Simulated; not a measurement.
# The cost of calculations on C3H2F4O

C3H2F4O (SMILES FC(F)(F)C1(F)CO1) has 10 atoms, and is taken here as neutral and with spin multiplicity 1. A run at the CCSD(T)/def2-SVP level (122 basis functions) finished in 71 s, on 2 threads of an Intel Xeon at 2.5 GHz (Skylake/Cascade Lake).

Neighbour distances: C–F 1.33 to 1.34 Å, C–O 1.36 to 1.43 Å, C–C 1.45 to 1.52 Å, C–H 1.10 Å. Single points, computed with an electronic-structure code. Each run used 2 threads of an Intel Xeon at 2.5 GHz (Skylake/Cascade Lake).

| Method | Basis | Energy (hartree) | Correlation energy (hartree) | Wall time | Notes |
| --- | --- | --- | --- | --- | --- |
| MP2 | def2-TZVPP (276 functions) | −589.29387 | −1.69313 | 28 s | 8 frozen orbitals |
| CCSD(T) | def2-SVP (122 functions) | −588.23954 | −1.36243 | 71 s | 8 frozen orbitals |

No cost ratio is given, since the runs differ in settings.

Another geometry was used too. Neighbour distances: C–F 1.33 to 1.35 Å, C–O 1.36 to 1.41 Å, C–C 1.46 to 1.53 Å, C–H 1.08 Å. Single point, computed with an electronic-structure code. Settings: def2-SVP (122 functions); no search from other starts. r²SCAN-D4 took 6.6 s on 2 threads of an Intel Xeon at 2.5 GHz (Skylake/Cascade Lake). Result: energy −589.36285 hartree, HOMO–LUMO gap 8.84 eV.

The CCSD(T)/def2-SVP run was launched with `dft run input.yaml --threads 2 --pin off --max-ram 5220MiB --events-out events.jsonl --progress --plain --runs-dir runs`.

Times are wall-clock times, each measured once on a host shared with other jobs, which makes it rough. The times of the program are those of a development build of December 2026. Unless noted, its times include a search for a lower state from other starts. The results hold for the settings shown, and need not be converged.
